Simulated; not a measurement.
# Timings for Cd10Se10: PBE, HSE06 and more

The system is a slab of composition Cd10Se10. A run at the HSE06 level (20 atoms, 4×4×1 k mesh) finished in 27 min, on 4 threads of an Intel Xeon Platinum 8375C (Ice Lake).

Cell: 20 atoms, edges of 4.384, 7.151 and 30.453 Å, angles of 90°. Single points with fields on a grid, computed with an electronic-structure code. Settings: plane waves to 420 eV with PAW (an earlier set); no spin polarisation. Hardware for each run: 4 threads of an Intel Xeon Platinum 8375C (Ice Lake).

| Method | k mesh | Gap (eV) | Largest force (eV/Å) | Wall time | Notes |
| --- | --- | --- | --- | --- | --- |
| PBE | 10×6×1 | 0.93 | 0.009 | 2.7 min | also forces |
| HSE06 | 4×4×1 | 1.75 | – | 27 min |  |

No ratio is drawn from the two times, since the runs differ in settings.

Another structure of this composition, at the start: 20 atoms, edges of 4.317, 7.042 and 30.201 Å, angles of 90°. Relaxation of the atoms, computed with an electronic-structure code. Settings: plane waves to 500 eV with PAW (an earlier set); a 5×4×1 k mesh; no spin polarisation. r²SCAN+rVV10 took 6.7 min on 4 threads of an Intel Xeon 6975P-C (Granite Rapids). Result: gap 1.34 eV.

The HSE06 run was launched with `dft run input.yaml --threads 4 --pin off --max-ram 12288MiB --backend cpu --events-out ev --progress --plain --runs-dir out`.

Each time is the wall time of a single run on a shared host, where other jobs can slow it. The program was a development build of December 2026, and later builds may differ in speed. Gaps lie between the cell's highest filled and lowest empty level on the k mesh. Results belong to these settings; their convergence is not shown here.
